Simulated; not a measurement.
# Timings for C2H8BFSi: LDA, CCSD(T) and more

C2H8BFSi (SMILES BC(C)(F)[SiH3]) has 13 atoms, and is taken here as neutral and with spin multiplicity 1. A run at the CCSD(T)/def2-TZVPP level (278 basis functions) took 59 s, on 4 threads of an AMD EPYC 9R45 (Zen 5). Every run below took under five minutes.

Neighbour distances include: Si–C 1.98 Å, C–F 1.40 Å, C–C 1.51 Å, B–C 1.51 Å. Single points, computed with an electronic-structure code. Each one ran with 4 threads of an AMD EPYC 9R45 (Zen 5).

| Method | Basis | Energy (hartree) | Correlation energy (hartree) | HOMO–LUMO gap (eV) | Dipole (D) | Wall time | Notes |
| --- | --- | --- | --- | --- | --- | --- | --- |
| LDA | def2-TZVPP (278 functions) | −492.40115 | – | 4.18 | – | 0.60 s |  |
| BLYP-D4 | def2-TZVPP (278 functions) | −495.20648 | – | 4.34 | – | 0.95 s |  |
| B97M-V | def2-TZVPP (278 functions) | −495.16625 | – | 4.88 | – | 3.1 s |  |
| r²SCAN-D4 | def2-TZVPP (278 functions) | −495.12871 | – | 4.83 | 1.72 | 1.8 s | also forces |
| HSE06-D4 | def2-TZVPP (278 functions) | −494.89647 | – | 5.72 | – | 1.4 s |  |
| LC-ωPBE | def2-TZVPP (278 functions) | −495.04908 | – | 11.36 | – | 1.1 s |  |
| PBE0-D4 | def2-TZVPP (278 functions) | −494.91501 | – | 6.50 | – | 1.2 s |  |
| PBE-QIDH | def2-TZVPP (278 functions) | −494.79430 | – | – | – | 2.5 s | 9 frozen orbitals |
| MP2 | def2-QZVPP (538 functions) | −494.41086 | −0.89169 | – | – | 10 s | 9 frozen orbitals |
| RPA@PBE | def2-TZVPP (278 functions) | −494.85762 | −1.42014 | – | – | 2.2 s | 9 frozen orbitals |
| CCSD(T) | def2-TZVPP (278 functions) | −494.41763 | −0.91673 | – | – | 59 s | 9 frozen orbitals |

At the same numerical settings on the same kind of machine, PBE-QIDH/def2-TZVPP took about 0.78 times as long as B97M-V/def2-TZVPP, RPA@PBE/def2-TZVPP about 0.70 times and CCSD(T)/def2-TZVPP about 19 times. A ratio under one can come from fewer iterations or a quieter host. No ratio to B97M-V/def2-TZVPP is drawn for MP2/def2-QZVPP, since the runs differ in settings.

The CCSD(T)/def2-TZVPP run was launched with `dft run in.yaml --threads 4 --pin off --events-out ev --progress --plain --max-ram 10444MiB`.

Each time is the wall time of a single run on a host shared with other jobs, which makes it rough. The times of the program are those of a development build of December 2026. Unless noted, its times include a search for a lower state from other starts. The results hold for the settings shown, and need not be converged.
